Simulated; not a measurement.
Timings for C5H3ClOS: HF and r²SCAN

C5H3ClOS (SMILES O=C1CC(=S)C=C1Cl) has 11 atoms, and is taken here as neutral and with spin multiplicity 1. A run at the r²SCAN-D4/def2-SVP level (135 basis functions) finished in 1.9 s, on 4 threads of an Arm Neoverse V1. Every run below took under ten seconds.

Neighbour distances include: C–Cl 1.69 Å, C–S 1.63 Å, C–O 1.20 Å, C–C 1.36 to 1.52 Å. Single points, run with an electronic-structure code. Each one ran with 4 threads of an Arm Neoverse V1.

Method     Basis                     Energy (hartree)  Wall time  Notes
r²SCAN-D4  def2-SVP (135 functions)  −1125.25833       1.9 s      no search from other starts
HF         STO-3G (51 functions)     −1110.29074       0.28 s

No cost ratio is given, since the runs differ in settings.

The r²SCAN-D4/def2-SVP run was launched with:
    dft run input.yaml --threads 4 --pin off --max-ram 7830MiB --events-out events.jsonl --progress --plain --runs-dir runs

Each time is the wall time of a single run on a host shared with other jobs, which makes it rough. The program was a development build of December 2026, and later builds may differ in speed. Unless noted, its times include a search for a lower state from other starts. Results belong to these settings; their convergence is not shown here.
